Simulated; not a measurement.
C5H3NO at 13 levels of theory: results, times and hardware

C5H3NO (SMILES N#Cc1ccco1) has 10 atoms, and is taken here as neutral and with spin multiplicity 1. A run at the CCSD(T)/def2-TZVPP level (259 basis functions) needed 3.9 min, on 4 threads of an Arm Neoverse V1. Every run below took under five minutes.

Neighbour distances: C–O 1.34 to 1.36 Å, C–N 1.15 Å, C–C 1.36 to 1.42 Å, C–H 1.08 Å. Single points, computed with an electronic-structure code. Hardware for each run: 4 threads of an Arm Neoverse V1.

Method      Basis                       Energy (hartree)  Correlation energy (hartree)  HOMO–LUMO gap (eV)  Dipole (D)  Wall time  Notes
LDA         def2-TZVPP (259 functions)  −319.66645        –                             4.10                –           1.4 s
revPBE-D4   def2-TZVPP (259 functions)  −322.33521        –                             4.12                –           2.3 s
B97M-V      def2-TZVPP (259 functions)  −322.36999        –                             4.43                –           9.0 s
r²SCAN-D4   def2-TZVPP (259 functions)  −322.21533        –                             4.39                4.83        5.5 s      also forces
HSE06-D4    def2-TZVPP (259 functions)  −322.00684        –                             5.23                –           3.2 s
PBE0-D4     def2-TZVPP (259 functions)  −322.02353        –                             5.99                –           3.0 s
r²SCAN0-D4  def2-TZVPP (259 functions)  −322.16656        –                             6.16                –           5.5 s
B2PLYP      def2-TZVPP (259 functions)  −322.14061        –                             –                   –           7.5 s      7 frozen orbitals
MP2         def2-QZVPP (489 functions)  −321.75696        −1.26694                      –                   –           29 s       7 frozen orbitals
RPA@PBE     def2-TZVPP (259 functions)  −322.22920        −1.81911                      –                   –           6.5 s      7 frozen orbitals
CCSD(T)     def2-TZVPP (259 functions)  −321.73369        −1.25682                      –                   –           3.9 min    7 frozen orbitals

On like hardware and at like settings, B2PLYP/def2-TZVPP took about 5.6 times as long as LDA/def2-TZVPP, RPA@PBE/def2-TZVPP about 4.8 times and CCSD(T)/def2-TZVPP about 170 times. No ratio to LDA/def2-TZVPP is drawn for r²SCAN-D4/def2-TZVPP or MP2/def2-QZVPP, since the runs differ in settings.

Neighbour distances at the start: C–O 1.36 to 1.37 Å, C–N 1.18 Å, C–C 1.38 to 1.43 Å, C–H 1.09 to 1.10 Å. Geometry optimisations, computed with an electronic-structure code.

Method     Basis                       Energy (hartree)  Dipole (D)  Wall time  Hardware
PBE-D4     def2-SVP (113 functions)    −321.66449        4.49        3.5 s      4 threads, AMD EPYC 9R45 (Zen 5)
r²SCAN-D4  def2-TZVPP (259 functions)  −322.21567        4.87        64 s       4 threads, Arm Neoverse N1
B3LYP-D4   def2-TZVPP (259 functions)  −322.40596        4.83        66 s       4 threads, Arm Neoverse N1

No ratio to PBE-D4/def2-SVP is drawn for r²SCAN-D4/def2-TZVPP or B3LYP-D4/def2-TZVPP, since the runs differ in hardware and settings.

The CCSD(T)/def2-TZVPP run was launched with:
    dft run in.yaml --threads 4 --pin off --events-out ev --progress --plain --max-ram 10444MiB

Each time is the wall time of a single run on a shared host, where other jobs can slow it. The program was a development build of December 2026, and later builds may differ in speed. Unless noted, its times include a search for a lower state from other starts. The results hold for the settings shown, and need not be converged.
